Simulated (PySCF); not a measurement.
# The cost of calculations on SnH2I2

SnH2I2 has 5 atoms, and is taken here with a charge of +1 and with spin multiplicity 2. A run at the MP2/def2-TZVPP level (178 basis functions) needed 2.2 min in PySCF, on 1 thread of an Arm Neoverse V1.

Neighbour distances: Sn–I 2.67 Å, Sn–H 1.70 Å. Single points, run with PySCF 2.14.0. Settings: def2-TZVPP (178 functions); unrestricted; core potential. Each run used 1 thread of an Arm Neoverse V1.

| Method | Energy (hartree) | Correlation energy (hartree) | Wall time | Notes |
| --- | --- | --- | --- | --- |
| PBE-D4 | −810.63611 | – | 14 min |  |
| B3LYP-D4 | −810.92732 | – | 2.6 min |  |
| PBE0-D4 | −810.68845 | – | 2.7 min |  |
| ωB97M-V | −810.55114 | – | 13 min |  |
| MP2 | −808.87753 | −1.29130 | 2.2 min | 12 frozen orbitals |

No ratio to PBE-D4 is drawn for the higher levels, since the runs differ in settings.

The MP2 run was launched with `OMP_NUM_THREADS=1 python calc.py`.

Times are wall-clock times, each measured once on a host shared with other jobs, which makes it rough. Results belong to these settings; their convergence is not shown here.
